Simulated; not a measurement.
What MP2 and CCSD(T) cost for C3H6ClLi

C3H6ClLi has 11 atoms, and is taken here as neutral and with spin multiplicity 1. A run at the CCSD(T)/def2-SVP level (99 basis functions) needed 10 s, on 1 thread of an Arm Neoverse V2.

Neighbour distances include: C–Cl 1.77 Å, Li–Cl 2.59 Å, C–C 1.34 to 1.50 Å, Li–C 2.45 Å. Single points, computed with an electronic-structure code. Hardware for each run: 1 thread of an Arm Neoverse V2.

Method   Basis                       Energy (hartree)  Correlation energy (hartree)  Wall time  Notes
MP2      def2-TZVPP (238 functions)  −584.79784        −0.75135                      6.9 s      8 frozen orbitals
CCSD(T)  def2-SVP (99 functions)     −584.39694        −0.64437                      10 s       8 frozen orbitals

No cost ratio is given, since the runs differ in settings.

The CCSD(T)/def2-SVP run was launched with:
    dft run input.yaml --threads 1 --pin off --max-ram 2610MiB --events-out events.jsonl --progress --plain --runs-dir runs

Times are wall-clock times, each measured once on a shared host, where other jobs can slow it. The program was a development build of December 2026, and later builds may differ in speed. Unless noted, its times include a search for a lower state from other starts. The results hold for the settings shown, and need not be converged.
